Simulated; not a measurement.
Timings for CH3GeLi2: HF and r²SCAN

CH3GeLi2 has 7 atoms, and is taken here with a charge of −1 and with spin multiplicity 1. A run at the r²SCAN-D4/def2-SVPD level (106 basis functions) finished in 0.96 s, on 2 threads of an Intel Xeon 6975P-C (Granite Rapids).

Neighbour distances include: Ge–C 1.85 Å, Li–Ge 2.48 to 2.87 Å, Li–Li 2.41 Å, C–H 1.10 to 1.11 Å. Single points, run with an electronic-structure code. Each run used 2 threads of an Intel Xeon 6975P-C (Granite Rapids).

Method     Basis                      Energy (hartree)  Wall time  Notes
r²SCAN-D4  def2-SVPD (106 functions)  −2131.56501       0.96 s     no search from other starts
HF         STO-3G (36 functions)      −2105.40309       0.20 s

No cost ratio is given, since the runs differ in settings.

The r²SCAN-D4/def2-SVPD run was launched with:
    dft run input.yaml --threads 2 --pin off --max-ram 4350MiB --events-out events.jsonl --progress --plain --runs-dir runs

Times are wall-clock times, each measured once on a shared host, where other jobs can slow it. The times of the program are those of a development build of December 2026. Unless noted, its times include a search for a lower state from other starts. Results belong to these settings; their convergence is not shown here.
